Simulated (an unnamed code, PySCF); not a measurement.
What CCSD(T) cost for PN3H6

PN3H6 (SMILES NP(N)N) has 10 atoms, and is taken here as neutral and with spin multiplicity 1. A run at the CCSD(T)/def2-TZVPP level (219 basis functions) finished in 1.9 min in the unnamed code, on 2 threads of an Arm Neoverse V2.

Neighbour distances: P–N 1.69 to 1.73 Å, N–H 1.01 Å. Single points, computed with the unnamed code. Each run used 2 threads of an Arm Neoverse V2.

Method      Basis                       Energy (hartree)  Correlation energy (hartree)  HOMO–LUMO gap (eV)  Dipole (D)  Wall time  Notes
LDA         def2-TZVPP (219 functions)  −506.72542        –                             5.11                –           1.4 s
revPBE-D4   def2-TZVPP (219 functions)  −509.25286        –                             5.18                –           2.4 s
B97M-V      def2-TZVPP (219 functions)  −509.23054        –                             5.69                –           10 s
r²SCAN-D4   def2-TZVPP (219 functions)  −509.23189        –                             5.79                1.45        6.0 s      also forces
HSE06-D4    def2-TZVPP (219 functions)  −509.01882        –                             6.41                –           3.6 s
PBE0-D4     def2-TZVPP (219 functions)  −509.03472        –                             7.18                –           3.3 s
r²SCANh-D4  def2-TZVPP (219 functions)  −509.22101        –                             6.55                –           6.0 s
PBE-QIDH    def2-TZVPP (219 functions)  −508.92196        –                             –                   –           6.5 s      8 frozen orbitals
MP2         def2-QZVPP (421 functions)  −508.58630        −0.85931                      –                   –           24 s       8 frozen orbitals
RPA@PBE     def2-TZVPP (219 functions)  −508.94560        −1.28569                      –                   –           6.0 s      8 frozen orbitals
CCSD(T)     def2-TZVPP (219 functions)  −508.57206        −0.86418                      –                   –           1.9 min    8 frozen orbitals

With matching settings and hardware, PBE-QIDH/def2-TZVPP took about 4.7 times as long as LDA/def2-TZVPP, RPA@PBE/def2-TZVPP about 4.3 times and CCSD(T)/def2-TZVPP about 80 times. No ratio to LDA/def2-TZVPP is drawn for r²SCAN-D4/def2-TZVPP or MP2/def2-QZVPP, since the runs differ in settings.

Neighbour distances: P–N 1.69 to 1.73 Å, N–H 1.01 Å. Single points, run with PySCF 2.14.0. Settings: def2-TZVPP (219 functions); density fitting. Each run used 2 threads of an Intel Xeon Platinum 8259CL (Cascade Lake).

Method     Energy (hartree)  Correlation energy (hartree)  HOMO–LUMO gap (eV)  Dipole (D)  Notes
PBE-D4     −508.99719        –                             5.16                1.37
r²SCAN-D4  −509.23198        –                             5.79                1.45
ωB97M-V    −509.26435        –                             10.81               1.36
B2PLYP     −509.09486        –                             –                   –           8 frozen orbitals
MP2        −508.50691        −0.79916                      –                   –           8 frozen orbitals
CCSD(T)    −508.57263        −0.86488                      –                   –           8 frozen orbitals

MP2 gives 92 % of the correlation energy of CCSD(T).

The CCSD(T)/def2-TZVPP (unnamed code) run was launched with:
    dft run in.yaml --threads 2 --pin off --events-out ev --progress --plain --max-ram 4352MiB

Each time is the wall time of a single run on a host shared with other jobs, which makes it rough. The times of the unnamed code are those of a development build of December 2026. Unless noted, its times include a search for a lower state from other starts. Results belong to these settings; their convergence is not shown here.
